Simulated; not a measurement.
Timings for C3H3N3S: HF and r²SCAN

C3H3N3S (SMILES C=Nc1cnns1) has 10 atoms, and is taken here as neutral and with spin multiplicity 1. A run at the r²SCAN-D4/def2-SVP level (117 basis functions) finished in 2.0 s, on 2 threads of an Intel Xeon at 2.7 GHz. Every run below took under ten seconds.

Neighbour distances include: N–S 1.66 Å, C–S 1.73 Å, N–N 1.25 Å, C–N 1.26 to 1.35 Å. Single points, computed with an electronic-structure code. Each one ran with 2 threads of an Intel Xeon at 2.7 GHz.

Method     Basis                     Energy (hartree)  Wall time  Notes
r²SCAN-D4  def2-SVP (117 functions)  −677.97672        2.0 s      no search from other starts
HF         STO-3G (42 functions)     −668.24635        0.31 s

No ratio is drawn from the two times, since the runs differ in settings.

The r²SCAN-D4/def2-SVP run was launched with:
    dft run input.yaml --threads 2 --pin off --max-ram 4350MiB --events-out events.jsonl --progress --plain --runs-dir runs

Each time is the wall time of a single run on a host shared with other jobs, which makes it rough. The times of the program are those of a development build of December 2026. Unless noted, its times include a search for a lower state from other starts. The results hold for the settings shown, and need not be converged.
